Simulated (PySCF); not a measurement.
The cost of calculations on C12H18Br2NO

C12H18Br2NO (SMILES COc1c(Br)cc(CC[N+](C)(C)C)cc1Br) has 34 atoms, and is taken here with a charge of +1 and with spin multiplicity 1. An NMR calculation at the B3LYP/pcSseg-1 level (410 basis functions) finished in 11 min in PySCF, on 1 thread of an AMD EPYC 9R14 (Zen 4).

Neighbour distances include: C–Br 1.90 Å, C–O 1.36 to 1.42 Å, C–N 1.47 to 1.50 Å, C–C 1.38 to 1.53 Å. NMR calculations, run with PySCF 2.14.0 (with in-house routines). Settings: pcSseg-1 (410 functions); density fitting. Each run used 1 thread of an AMD EPYC 9R14 (Zen 4).

Method  Mean C shielding (ppm)  Mean H shielding (ppm)  HOMO–LUMO gap (eV)  Wall time
PBE     82.7                    27.88                   4.11                8.4 min
B3LYP   80.7                    28.11                   5.60                11 min
PBE0    87.0                    27.98                   6.00                11 min

No ratio to PBE is drawn for B3LYP or PBE0, because of possibly different loads on the hosts. A busy host probably lengthened the runs of PBE, B3LYP and PBE0.

Times are wall-clock times, each measured once on a shared host, where other jobs can slow it. Results belong to these settings; their convergence is not shown here.
